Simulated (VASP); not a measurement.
# What PBE and r²SCAN cost for B27P26

The system is a supercell of composition B27P26 with a charge of +3 per cell. A run at the r²SCAN level (53 atoms, 3×3×3 k mesh) finished in 42 min in VASP, with 1 MPI rank on an AMD EPYC (Zen 5).

Cell: 53 atoms, edges of 9.627 Å, angles of 60°, 11.90 Å³ per atom. Single points with forces and stress, run with VASP 6.6.1. Settings: a 3×3×3 k mesh; no spin polarisation.

| Method | Basis | Gap (eV) | Largest force (eV/Å) | Wall time | Hardware | Notes |
| --- | --- | --- | --- | --- | --- | --- |
| PBE | PAW (B, P), 520 eV | none | 0.022 | 7.9 min | 1 MPI rank, Intel Xeon 6975P-C (Granite Rapids) |  |
| r²SCAN | PAW (B, P), 460 eV | none | 0.214 | 42 min | 1 MPI rank, AMD EPYC (Zen 5) | also field gradients |

No ratio is drawn from the two times, since the runs differ in hardware and settings. The time of r²SCAN includes a first step with PBE, which took 8.1 min.

Each step of the r²SCAN run was launched with `mpirun -np 1 vasp_std > vasp.out`.

Each time is the wall time of a single run on a shared host, where other jobs can slow it. Results belong to these settings; their convergence is not shown here.
